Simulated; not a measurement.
# Mg8Ga15O32: results and run times by method

The system is a supercell of composition Mg8Ga15O32 with a charge of −2 per cell. A run at the HSE06 level (55 atoms, 1×1×1 shifted k mesh) needed 2.9 min, on one NVIDIA H100 GPU and 2 threads of an AMD EPYC 7R13 (Zen 3).

Cell: 55 atoms, edges of 8.360 Å, angles of 90°, 10.62 Å³ per atom. Single point with forces, populations, fields on a grid and analysis of states, computed with an electronic-structure code. Settings: plane waves to 420 eV with PAW; a 1×1×1 shifted k mesh; spin-polarised; symmetry off. HSE06 took 2.9 min on one NVIDIA H100 GPU and 2 threads of an AMD EPYC 7R13 (Zen 3). Result: gap 0.41 eV, largest force 0.224 eV/Å, net moment 1.00 μB.

At one k point in this cell, the results of HSE06 may be off.

Starting cell: 55 atoms, edges of 8.360 Å, angles of 90°, 10.62 Å³ per atom. Its atoms' positions may differ from those above. Relaxation of the atoms, run with an electronic-structure code. Further output: populations. Settings: plane waves to 420 eV with PAW; a 1×1×1 shifted k mesh; spin-polarised; symmetry off. PBEsol took 48 s on one NVIDIA H100 GPU and 2 threads of an AMD EPYC 7R13 (Zen 3). Result: no gap, net moment 1.00 μB.

The HSE06 run was launched with `dft run in.yaml --threads 2 --pin off --max-ram 30400MiB --runs-dir r --events-out ev --progress --plain --backend cuda --devices 0, --max-vram 18GiB`.

Times are wall-clock times, each measured once on a shared host, where other jobs can slow it. Other jobs may have used the GPU too. The program was a development build of December 2026, and later builds may differ in speed. With spin, its times can include a search for a lower state. Gaps lie between the cell's highest filled and lowest empty level on the k mesh. The 1×1×1 mesh is coarse, and a denser one would cost more. The results hold for the settings shown, and need not be converged.
